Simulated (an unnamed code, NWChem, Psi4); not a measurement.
# What PBE-D2 and MP2 cost for CuH2OCl

CuH2OCl (SMILES [OH2+][Cu-][Cl]) has 5 atoms, and is taken here as neutral and with spin multiplicity 1. A run at the MP2/pcseg-1 level (73 basis functions) finished in 32 s in NWChem, on 1 thread of an Intel Xeon Platinum 8488C (Sapphire Rapids).

Neighbour distances: Cu–Cl 2.07 Å, Cu–O 1.96 Å, O–H 0.96 Å. Single points, run with Psi4 1.11. Hardware for each run: 1 thread of an Intel Xeon 6975P-C (Granite Rapids).

| Method | Basis | Energy (hartree) | HOMO–LUMO gap (eV) | Dipole (D) | Notes |
| --- | --- | --- | --- | --- | --- |
| HF | 3-21G (53 functions) | −2163.69050 | 7.51 | 10.53 |  |
| B3LYP | 6-31G* (77 functions) | −2176.93231 | 4.21 | 8.29 | Cartesian functions |
| HSE06 | def2-SVPD (100 functions) | −2176.35936 | 4.46 | 8.55 | also forces |
| ωB97M-V | def2-SVPD (100 functions) | −2176.67044 | 8.71 | 8.70 |  |
| B2PLYP | def2-SVPD (100 functions) | −2176.29220 | – | – | 11 frozen orbitals; density fitting for correlation |

No ratio to HF/3-21G is drawn for the higher levels, since the runs differ in settings.

The geometry is the same as above. Single points, run with NWChem 7.3.0. Each run used 1 thread of an Intel Xeon Platinum 8488C (Sapphire Rapids).

| Method | Basis | Energy (hartree) | Correlation energy (hartree) | Wall time | Notes |
| --- | --- | --- | --- | --- | --- |
| PBE-D2 | 6-31G* | −2176.33494 | – | 28 s |  |
| MP2 | pcseg-1 (73 functions) | −2174.98860 | −0.72965 | 32 s | 11 frozen orbitals |

No cost ratio is given, since the runs differ in settings.

Neighbour distances at the start: Cu–Cl 1.14 Å, Cu–O 1.58 Å, O–H 0.96 to 1.03 Å. Geometry optimisation, run with the unnamed code. Settings: def2-SVP (73 functions), r²SCAN-D4. Result: energy −2176.69350 hartree, dipole 8.37 D.

The MP2/pcseg-1 run was launched with `nwchem clcuh2o.nw > clcuh2o.out`.

Each time is the wall time of a single run on a shared host, where other jobs can slow it. The unnamed code was a development build of December 2026. Results belong to these settings; their convergence is not shown here.
